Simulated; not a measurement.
What HF and r²SCAN cost for CH5BrSi2

CH5BrSi2 (SMILES C=[Si]([SiH3])Br) has 9 atoms, and is taken here as neutral and with spin multiplicity 1. A run at the r²SCAN-D4/def2-SVP level (107 basis functions) finished in 9.1 s, on 2 threads of an AMD EPYC (Zen 3). Every run below took under ten seconds.

Neighbour distances include: Si–Br 2.28 Å, Si–Si 2.30 Å, Si–C 1.76 Å, Si–H 1.46 to 1.47 Å. Single points, computed with an electronic-structure code. Each one ran with 2 threads of an AMD EPYC (Zen 3).

Method     Basis                     Energy (hartree)  Wall time  Notes
r²SCAN-D4  def2-SVP (107 functions)  −3193.63106       9.1 s      no search from other starts
HF         STO-3G (46 functions)     −3156.14763       1.7 s

No ratio is drawn from the two times, since the runs differ in settings.

The r²SCAN-D4/def2-SVP run was launched with:
    dft run input.yaml --threads 2 --pin off --max-ram 4350MiB --events-out events.jsonl --progress --plain --runs-dir runs

Each time is the wall time of a single run on a host shared with other jobs, which makes it rough. The program was a development build of December 2026, and later builds may differ in speed. Unless noted, its times include a search for a lower state from other starts. The results hold for the settings shown, and need not be converged.
